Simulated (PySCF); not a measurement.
# C5H10GeO at 2 levels of theory: results, times and hardware

C5H10GeO (SMILES C=CCC=C[O][GeH3]) has 17 atoms, and is taken here as neutral and with spin multiplicity 1. An NMR calculation at the PBE0/pcSseg-1 level (193 basis functions) needed 32 s in PySCF, on 1 thread of an Arm Neoverse V1. Every run below took under a minute.

Neighbour distances include: Ge–O 1.80 Å, C–O 1.35 Å, C–C 1.33 to 1.50 Å, Ge–H 1.54 Å. NMR calculations, run with PySCF 2.14.0 (with in-house routines). Settings: pcSseg-1 (193 functions); density fitting. Each run used 1 thread of an Arm Neoverse V1.

| Method | Mean C shielding (ppm) | Mean H shielding (ppm) | HOMO–LUMO gap (eV) | Wall time | Notes |
| --- | --- | --- | --- | --- | --- |
| PBE | 65.5 | 26.20 | 4.50 | 40 s |  |
| PBE0 | 69.1 | 26.35 | 6.62 | 32 s | also field gradients |

No cost ratio is given, since the runs differ in settings.

Times are wall-clock times, each measured once on a host shared with other jobs, which makes it rough. Results belong to these settings; their convergence is not shown here.
